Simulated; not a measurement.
# The cost of calculations on SnBrCl3

The system is a crystal of composition SnBrCl3. A run at the r²SCAN level (10 atoms, 3×3×4 k mesh) took 89 s, on 1 thread of an Intel Xeon at 2.5 GHz (Skylake/Cascade Lake).

Cell: 10 atoms, space group P-3m1, edges of 8.589, 8.589 and 8.024 Å, angles of 90°, 90° and 120°, 51.26 Å³ per atom. Single points with forces and stress, run with an electronic-structure code. Settings: a 3×3×4 k mesh; no spin polarisation. Hardware for each run: 1 thread of an Intel Xeon at 2.5 GHz (Skylake/Cascade Lake).
- PBE (plane waves to 420 eV with PAW; also bands on a path, DOS, Bader charges, populations and fields on a grid): 8.7 min; gap 3.17 eV, pressure 0.0 GPa, largest force 0.005 eV/Å
- r²SCAN (plane waves to 500 eV with PAW): 89 s; gap 3.70 eV, pressure −0.8 GPa, largest force 0.322 eV/Å

No cost ratio is given, since the runs differ in settings.

The r²SCAN run was launched with `dft run input.yaml --threads 1 --pin off --max-ram 2560MiB --backend cpu --events-out ev --progress --plain --runs-dir out`.

Times are wall-clock times, each measured once on a host shared with other jobs, which makes it rough. The times of the program are those of a development build of December 2026. Gaps are read on the k mesh, which can miss the band edges. Results belong to these settings; their convergence is not shown here.
